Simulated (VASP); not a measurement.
# Timings for CaRh2P2: PBE and r²SCAN

The system is a crystal of composition CaRh2P2. A run at the r²SCAN level (5 atoms, 7×7×7 k mesh) finished in 39 min in VASP, with 1 MPI rank on an Intel Xeon Platinum 8259CL (Cascade Lake).

Cell: 5 atoms, space group I4/mmm, edges of 5.606 Å, angles of 138°, 138° and 60.9°, 15.59 Å³ per atom. Single points with forces and stress, run with VASP 6.6.1. Settings: no spin polarisation.
- PBE (plane waves to 500 eV with PAW (Ca_sv, P, Rh_pv); 4×4×4 mesh; also fields on a grid): 62 s with 1 MPI rank on an Intel Xeon Platinum 8375C (Ice Lake); no gap, pressure 2.6 GPa, largest force 0.094 eV/Å
- r²SCAN (plane waves to 520 eV with PAW (Ca_sv, P, Rh_pv); 7×7×7 mesh; also bands on a path): 39 min with 1 MPI rank on an Intel Xeon Platinum 8259CL (Cascade Lake); no gap, pressure −0.1 GPa, largest force 0.002 eV/Å

No cost ratio is given, since the runs differ in hardware and settings.

The r²SCAN run was launched with `mpirun -np 1 vasp_std > vasp.out`.

Times are wall-clock times, each measured once on a shared host, where other jobs can slow it. The 4×4×4 mesh is coarse, and a denser one would cost more. Results belong to these settings; their convergence is not shown here.
